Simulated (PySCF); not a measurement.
# Timings for C7H6N2S: ωB97X-D and PBE0

C7H6N2S (SMILES C=Nc1csc2cc[nH]c12) has 16 atoms, and is taken here as neutral and with spin multiplicity 1. An NMR calculation at the PBE0/pcSseg-1 level (207 basis functions) needed 46 s in PySCF, on 1 thread of an Intel Xeon Platinum 8488C (Sapphire Rapids). Every run below took under five minutes.

Neighbour distances include: C–S 1.73 Å, C–N 1.27 to 1.39 Å, C–C 1.38 to 1.43 Å, N–H 1.01 Å. TDDFT calculation with polarisability, computed with PySCF 2.14.0 (with in-house routines). Settings: def2-SVPD (255 functions); density fitting; continuum solvent, chloroform. ωB97X-D (6 singlets) took 63 s on 1 thread of an Intel Xeon Platinum 8488C (Sapphire Rapids). Result: lowest singlet excitation 4.16 eV, HOMO–LUMO gap 7.98 eV.

The geometry is the same as above. NMR calculation with field gradients and a triplet excitation, run with PySCF 2.14.0 (with in-house routines). Settings: pcSseg-1 (207 functions); density fitting; continuum solvent, chloroform. PBE0 took 46 s on 1 thread of an Intel Xeon Platinum 8488C (Sapphire Rapids). Result: mean C shielding 54.1 ppm, mean H shielding 23.85 ppm, HOMO–LUMO gap 4.61 eV.

Each time is the wall time of a single run on a shared host, where other jobs can slow it. Results belong to these settings; their convergence is not shown here.
